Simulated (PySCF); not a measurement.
# How long does PBE0 take for C7H15?

C7H15 (SMILES C[C+](C)CC(C)C) has 22 atoms, and is taken here with a charge of +1 and with spin multiplicity 1. An NMR calculation at the PBE0/pcSseg-0 level (93 basis functions) finished in 11 s in PySCF, on 1 thread of an Arm Neoverse V1. Every run below took under a minute.

Neighbour distances: C–C 1.44 to 1.59 Å, C–H 1.09 to 1.10 Å. NMR calculations, computed with PySCF 2.14.0 (with in-house routines). Settings: pcSseg-0 (93 functions); density fitting. Each one ran with 1 thread of an Arm Neoverse V1.
- LC-ωPBE: 19 s; mean C shielding 105.5 ppm, mean H shielding 30.25 ppm, HOMO–LUMO gap 10.42 eV
- PBE0 (also field gradients): 11 s; mean C shielding 100.7 ppm, mean H shielding 30.15 ppm, HOMO–LUMO gap 5.49 eV

No cost ratio is given, since the runs differ in settings.

Each time is the wall time of a single run on a shared host, where other jobs can slow it. Results belong to these settings; their convergence is not shown here.
